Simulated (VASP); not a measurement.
CmTe: results and run times by method

The system is a crystal of composition CmTe. A run at the r²SCAN level (2 atoms, 10×10×8 k mesh) finished in 11 min in VASP, with 1 MPI rank on an AMD EPYC (Zen 5).

Cell: 2 atoms, space group P-6m2, edges of 4.179, 4.179 and 4.163 Å, angles of 90°, 90° and 120°, 31.48 Å³ per atom. Single point with forces, stress and populations, run with VASP 6.6.1. Settings: plane waves to 500 eV with PAW (Cm, Te); a 10×10×8 k mesh; noncollinear spin. PBE+U+SOC (U = 4 eV on Cm) took 23 min with 1 MPI rank on an Intel Xeon. Result: pressure 0.0 GPa.

Another cell: 2 atoms, space group P-6m2, edges of 4.165, 4.165 and 4.160 Å, angles of 90°, 90° and 120°, 31.24 Å³ per atom. Single point with forces and stress, computed with VASP 6.6.1. Settings: plane waves to 800 eV with PAW (Cm, Te); a 10×10×8 k mesh; no spin polarisation. r²SCAN took 11 min with 1 MPI rank on an AMD EPYC (Zen 5). Result: no gap, pressure −1.4 GPa.

The time of r²SCAN includes a first step with PBE, which took 3.2 min.

Each step of the r²SCAN run was launched with:
    mpirun -np 1 vasp_std > vasp.out

Each time is the wall time of a single run on a host shared with other jobs, which makes it rough. Some runs may not have reached the lowest state. The results hold for the settings shown, and need not be converged.
